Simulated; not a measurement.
# The cost of calculations on HfH3S3F

HfH3S3F (SMILES [F][Hf]([SH])([SH])[SH]) has 8 atoms, and is taken here as neutral and with spin multiplicity 1. A run at the CCSD(T)/def2-TZVPP level (255 basis functions) finished in 4.2 min, on 4 threads of an Arm Neoverse V2. Every run below took under five minutes.

Neighbour distances: Hf–S 2.43 Å, Hf–F 1.89 Å, S–H 1.35 Å. Single points, run with an electronic-structure code. Settings: core potential. Each one ran with 4 threads of an Arm Neoverse V2.

| Method | Basis | Energy (hartree) | Correlation energy (hartree) | HOMO–LUMO gap (eV) | Dipole (D) | Wall time | Notes |
| --- | --- | --- | --- | --- | --- | --- | --- |
| LDA | def2-TZVPP (255 functions) | −1339.70145 | – | 4.02 | – | 1.2 s |  |
| revPBE-D4 | def2-TZVPP (255 functions) | −1344.38931 | – | 4.13 | – | 2.1 s |  |
| B97M-V | def2-TZVPP (255 functions) | −1344.24590 | – | 4.69 | – | 12 s |  |
| r²SCAN-D4 | def2-TZVPP (255 functions) | −1344.48150 | – | 4.57 | 1.32 | 6.0 s | also forces |
| HSE06-D4 | def2-TZVPP (255 functions) | −1344.02648 | – | 5.32 | – | 4.5 s |  |
| PBE0-D4 | def2-TZVPP (255 functions) | −1344.05408 | – | 6.09 | – | 3.8 s |  |
| r²SCAN0-D4 | def2-TZVPP (255 functions) | −1344.40705 | – | 6.40 | – | 7.5 s |  |
| PBE-QIDH | def2-TZVPP (255 functions) | −1343.69963 | – | – | – | 7.0 s | 16 frozen orbitals |
| MP2 | def2-QZVPP (438 functions) | −1342.85685 | −1.22677 | – | – | 17 s | 16 frozen orbitals |
| RPA@PBE | def2-TZVPP (255 functions) | −1343.26686 | −1.76036 | – | – | 7.0 s | 16 frozen orbitals |
| CCSD(T) | def2-TZVPP (255 functions) | −1342.79279 | −1.20165 | – | – | 4.2 min | 16 frozen orbitals |

At the same numerical settings on the same kind of machine, PBE-QIDH/def2-TZVPP took about 5.8 times as long as LDA/def2-TZVPP, RPA@PBE/def2-TZVPP about 5.8 times and CCSD(T)/def2-TZVPP about 210 times. No ratio to LDA/def2-TZVPP is drawn for r²SCAN-D4/def2-TZVPP or MP2/def2-QZVPP, since the runs differ in settings.

The CCSD(T)/def2-TZVPP run was launched with `dft run in.yaml --threads 4 --pin off --events-out ev --progress --plain --max-ram 10444MiB`.

Each time is the wall time of a single run on a host shared with other jobs, which makes it rough. The program was a development build of December 2026, and later builds may differ in speed. Unless noted, its times include a search for a lower state from other starts. The results hold for the settings shown, and need not be converged.
